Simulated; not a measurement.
# The cost of calculations on CH6N2O

CH6N2O (SMILES NC(N)O) has 10 atoms, and is taken here as neutral and with spin multiplicity 3, which need not be its ground state. A run at the PBE0/def2-TZVPD level (205 basis functions) finished in 6.0 s, on 2 threads of an Intel Xeon 6975P-C (Granite Rapids). Every run below took under ten seconds.

Neighbour distances include: C–O 1.40 Å, C–N 1.44 to 1.46 Å, O–H 0.97 Å, N–H 1.02 Å. Single point, computed with an electronic-structure code. Settings: def2-TZVPD (205 functions); unrestricted. PBE0 took 6.0 s on 2 threads of an Intel Xeon 6975P-C (Granite Rapids). Result: energy −226.08082 hartree.

Another geometry was used too. Neighbour distances include: C–O 1.39 Å, C–N 1.44 to 1.46 Å, O–H 0.96 Å, N–H 1.01 to 1.02 Å. Single point, run with an electronic-structure code. Settings: def2-SVP (86 functions); unrestricted; no search from other starts. r²SCAN-D4 took 1.4 s on 2 threads of an Intel Xeon 6975P-C (Granite Rapids). Result: energy −225.91616 hartree.

The PBE0/def2-TZVPD run was launched with `dft run input.yaml --threads 2 --pin off --max-ram 4350MiB --events-out events.jsonl --progress --plain --runs-dir runs`.

Each time is the wall time of a single run on a host shared with other jobs, which makes it rough. The times of the program are those of a development build of December 2026. Unless noted, its times include a search for a lower state from other starts. The results hold for the settings shown, and need not be converged.
